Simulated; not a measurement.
# Timings for C5H2ClNO: r²SCAN, CCSD(T) and more

C5H2ClNO (SMILES C#Cc1ncc(Cl)o1) has 10 atoms, and is taken here as neutral and with spin multiplicity 1. A run at the CCSD(T)/def2-SVP level (126 basis functions) needed 39 s, on 2 threads of an Arm Neoverse V1. Every run below took under a minute.

Neighbour distances include: C–Cl 1.69 Å, C–O 1.34 to 1.36 Å, C–N 1.30 to 1.37 Å, C–C 1.21 to 1.42 Å. Single points, computed with an electronic-structure code. Hardware for each run: 2 threads of an Arm Neoverse V1.

| Method | Basis | Energy (hartree) | Correlation energy (hartree) | Wall time | Notes |
| --- | --- | --- | --- | --- | --- |
| MP2 | def2-TZVPP (287 functions) | −780.71893 | −1.37456 | 15 s | 12 frozen orbitals |
| CCSD(T) | def2-SVP (126 functions) | −779.99751 | −1.18095 | 39 s | 12 frozen orbitals |

No ratio is drawn from the two times, since the runs differ in settings.

Another geometry was used too. Neighbour distances include: C–Cl 1.69 Å, C–O 1.35 to 1.36 Å, C–N 1.30 to 1.36 Å, C–C 1.20 to 1.40 Å. Single point, computed with an electronic-structure code. Settings: def2-SVP (126 functions); no search from other starts. r²SCAN-D4 took 3.3 s on 2 threads of an Arm Neoverse V1. Result: energy −781.22295 hartree, HOMO–LUMO gap 3.99 eV.

The CCSD(T)/def2-SVP run was launched with `dft run input.yaml --threads 2 --pin off --max-ram 5220MiB --events-out events.jsonl --progress --plain --runs-dir runs`.

Each time is the wall time of a single run on a host shared with other jobs, which makes it rough. The program was a development build of December 2026, and later builds may differ in speed. Unless noted, its times include a search for a lower state from other starts. Results belong to these settings; their convergence is not shown here.
